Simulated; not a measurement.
# InNH4S at 3 levels of theory: results, times and hardware

InNH4S (SMILES [NH2+]1[S][InH2-]1) has 7 atoms, and is taken here as neutral and with spin multiplicity 1. A run at the CCSD(T)/def2-TZVP level (142 basis functions) took 75 s, on 1 thread of an Intel Xeon at 2.5 GHz (Skylake/Cascade Lake). Every run below took under five minutes.

Neighbour distances include: In–S 2.54 Å, In–N 2.39 Å, N–S 1.85 Å, In–H 1.73 Å. Single points, computed with an electronic-structure code. Settings: core potential. Hardware for each run: 1 thread of an Intel Xeon at 2.5 GHz (Skylake/Cascade Lake).

| Method | Basis | Energy (hartree) | Correlation energy (hartree) | HOMO–LUMO gap (eV) | Dipole (D) | Wall time | Notes |
| --- | --- | --- | --- | --- | --- | --- | --- |
| PBE0 | def2-TZVPD (175 functions) | −645.30149 | – | 5.36 | 2.17 | 17 s | also forces |
| CCSD(T) | def2-TZVP (142 functions) | −644.26277 | −0.72755 | – | – | 75 s | 10 frozen orbitals |

No cost ratio is given, since the runs differ in settings.

Another geometry was used too. Neighbour distances include: In–S 2.41 Å, In–N 2.52 Å, N–S 1.81 Å, In–H 1.71 Å. Single point, computed with an electronic-structure code. Settings: def2-SVP (78 functions); no search from other starts; core potential. r²SCAN-D4 took 4.5 s on 1 thread of an Intel Xeon at 2.5 GHz (Skylake/Cascade Lake). Result: energy −645.30100 hartree.

The CCSD(T)/def2-TZVP run was launched with `dft run input.yaml --threads 1 --pin off --max-ram 2610MiB --events-out events.jsonl --progress --plain --runs-dir runs`.

Times are wall-clock times, each measured once on a host shared with other jobs, which makes it rough. The times of the program are those of a development build of December 2026. Unless noted, its times include a search for a lower state from other starts. The results hold for the settings shown, and need not be converged.
